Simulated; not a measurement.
# How long does CCSD(T) take for BSiHClF?

BSiHClF (SMILES FB[Si]Cl) has 5 atoms, and is taken here as neutral and with spin multiplicity 1. A run at the CCSD(T)/def2-TZVPP level (160 basis functions) finished in 9.6 s, on 2 threads of an Intel Xeon 6975P-C (Granite Rapids). Every run below took under ten seconds.

Neighbour distances: Si–Cl 2.14 Å, B–Si 2.07 Å, B–F 1.33 Å, B–H 1.20 Å. Single points, computed with an electronic-structure code. Hardware for each run: 2 threads of an Intel Xeon 6975P-C (Granite Rapids).
- PBE0 (def2-TZVPD, 175 functions; also forces): 1.9 s; energy −874.68261 hartree, HOMO–LUMO gap 3.42 eV, dipole 1.31 D
- CCSD(T) (def2-TZVPP, 160 functions; 12 frozen orbitals): 9.6 s; energy −873.93416 hartree, correlation energy −0.68860 hartree

No ratio is drawn from the two times, since the runs differ in settings.

Another geometry was used too. Neighbour distances: Si–Cl 2.17 Å, B–Si 2.00 Å, B–F 1.32 Å, B–H 1.18 Å. Single point, run with an electronic-structure code. Settings: def2-SVP (69 functions); no search from other starts. r²SCAN-D4 took 0.50 s on 2 threads of an Intel Xeon 6975P-C (Granite Rapids). Result: energy −874.55532 hartree.

The CCSD(T)/def2-TZVPP run was launched with `dft run input.yaml --threads 2 --pin off --max-ram 4350MiB --events-out events.jsonl --progress --plain --runs-dir runs`.

Each time is the wall time of a single run on a shared host, where other jobs can slow it. The program was a development build of December 2026, and later builds may differ in speed. Unless noted, its times include a search for a lower state from other starts. Results belong to these settings; their convergence is not shown here.
